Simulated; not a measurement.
# C3H5ClN2Si: results and run times by method

C3H5ClN2Si (SMILES [SiH3]c1cc(Cl)n[nH]1) has 12 atoms, and is taken here as neutral and with spin multiplicity 1. A run at the CCSD(T)/def2-SVP level (131 basis functions) took 32 s, on 2 threads of an Arm Neoverse V2. Every run below took under a minute.

Neighbour distances include: C–Cl 1.73 Å, Si–C 1.87 Å, N–N 1.34 Å, C–N 1.33 to 1.37 Å. Single points, run with an electronic-structure code. Each one ran with 2 threads of an Arm Neoverse V2.
- MP2 (def2-TZVPP, 309 functions; 15 frozen orbitals): 15 s; energy −975.10749 hartree, correlation energy −1.19271 hartree
- CCSD(T) (def2-SVP, 131 functions; 15 frozen orbitals): 32 s; energy −974.43789 hartree, correlation energy −1.03978 hartree

No cost ratio is given, since the runs differ in settings.

Another geometry was used too. Neighbour distances include: C–Cl 1.70 Å, Si–C 1.87 Å, N–N 1.33 Å, C–N 1.32 to 1.35 Å. Single point, computed with an electronic-structure code. Settings: def2-SVP (131 functions); no search from other starts. r²SCAN-D4 took 3.3 s on 2 threads of an Arm Neoverse V2. Result: energy −975.91441 hartree, HOMO–LUMO gap 5.24 eV.

The CCSD(T)/def2-SVP run was launched with `dft run input.yaml --threads 2 --pin off --max-ram 5220MiB --events-out events.jsonl --progress --plain --runs-dir runs`.

Each time is the wall time of a single run on a host shared with other jobs, which makes it rough. The times of the program are those of a development build of December 2026. Unless noted, its times include a search for a lower state from other starts. Results belong to these settings; their convergence is not shown here.
